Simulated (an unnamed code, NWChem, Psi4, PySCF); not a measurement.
# C2F2 at 13 levels of theory: results, times and hardware

C2F2 has 4 atoms, and is taken here with a charge of +1 and with spin multiplicity 2. A run at the CCSD(T)/cc-pVTZ level (120 basis functions) needed 47 s in the unnamed code, on 1 thread of an Arm Neoverse V2.

Neighbour distances: C–F 1.28 Å, C–C 1.18 Å. Single points, run with the unnamed code. Settings: cc-pVTZ (120 functions); unrestricted. Each one ran with 1 thread of an Arm Neoverse V2.

| Method | Energy (hartree) | Correlation energy (hartree) | Wall time | Notes |
| --- | --- | --- | --- | --- |
| PBE | −275.17859 | – | 49 s |  |
| SVWN5 | −273.50394 | – | 19 s |  |
| r²SCAN | −275.32461 | – | 3.8 min |  |
| HF | −274.19107 | – | 9.9 s |  |
| B3LYP | −275.44698 | – | 38 s |  |
| BHLYP | −275.32277 | – | 2.3 min |  |
| PBE0 | −275.16520 | – | 2.0 min |  |
| B2PLYP | −275.27787 | – | 2.6 min | 4 frozen orbitals |
| MP2 | −274.93677 | −0.74570 | 11 s | 4 frozen orbitals |
| CCSD(T) | −274.97778 | −0.78671 | 47 s | 4 frozen orbitals |

No ratio to PBE is drawn for the higher levels, because of different settings or searches for a lower state. MP2 gives 95 % of the correlation energy of CCSD(T).

The geometry is the same as above. Single points, run with Psi4 1.11. Settings: cc-pVTZ (120 functions); unrestricted.

| Method | Energy (hartree) | Correlation energy (hartree) | Hardware | Notes |
| --- | --- | --- | --- | --- |
| PBE | −275.17859 | – | 1 thread, Intel Xeon 6975P-C (Granite Rapids) | also forces |
| r²SCAN | −275.32461 | – | 1 thread, Intel Xeon 6975P-C (Granite Rapids) |  |
| HF | −274.19107 | – | 1 thread, Intel Xeon Platinum 8259CL (Cascade Lake) | also forces |
| M06-2X | −275.34776 | – | 1 thread, Intel Xeon 6975P-C (Granite Rapids) | also forces |
| DSD-PBEP86 | −275.04816 | – | 1 thread, Intel Xeon Platinum 8488C (Sapphire Rapids) | 4 frozen orbitals; density fitting for correlation |
| MP2 | −274.93677 | −0.74570 | 1 thread, Intel Xeon Platinum 8259CL (Cascade Lake) | 4 frozen orbitals |
| MP3 | −274.93762 | −0.74655 | 1 thread, Intel Xeon Platinum 8488C (Sapphire Rapids) | 4 frozen orbitals |

No ratio to PBE is drawn for the higher levels, since the runs differ in hardware or settings.

The geometry is the same as above. Single points, run with PySCF 2.14.0. Settings: cc-pVTZ (120 functions); unrestricted.

| Method | Energy (hartree) | Hardware | Notes |
| --- | --- | --- | --- |
| PBE | −275.17859 | 1 thread, Arm Neoverse V1 |  |
| r²SCAN | −275.32461 | 1 thread, Arm Neoverse V1 |  |
| B3LYP | −275.44698 | 1 thread, Arm Neoverse V1 |  |
| B2PLYP | −275.27787 | 1 thread, Arm Neoverse V2 | 4 frozen orbitals |

The geometry is the same as above. Single points, run with NWChem 7.3.0. Settings: cc-pVTZ (120 functions); unrestricted.

| Method | Energy (hartree) | Correlation energy (hartree) | Hardware | Notes |
| --- | --- | --- | --- | --- |
| PBE | −275.17859 | – | 1 thread, Intel Xeon Platinum 8259CL (Cascade Lake) |  |
| r²SCAN | −275.32460 | – | 1 thread, Intel Xeon 6975P-C (Granite Rapids) |  |
| HF | −274.19107 | – | 1 thread, Intel Xeon at 2.6 GHz (Ice Lake) |  |
| PBE0 | −275.16520 | – | 1 thread, Intel Xeon 6975P-C (Granite Rapids) |  |
| B2PLYP | −275.27787 | – | 1 thread, AMD EPYC 7R43 (Zen 3) | 4 frozen orbitals |
| MP2 | −274.93677 | −0.74570 | 1 thread, Intel Xeon at 2.6 GHz (Ice Lake) | 4 frozen orbitals |

The CCSD(T) run was launched with `dft run molecule.yaml --threads 1 --pin off --max-ram 3480MiB --events-out events.jsonl --progress --plain --runs-dir runs`.

Each time is the wall time of a single run on a host shared with other jobs, which makes it rough. The unnamed code was a development build of December 2026, and later builds may differ in speed. Unless noted, its times include a search for a lower state from other starts. Results belong to these settings; their convergence is not shown here.
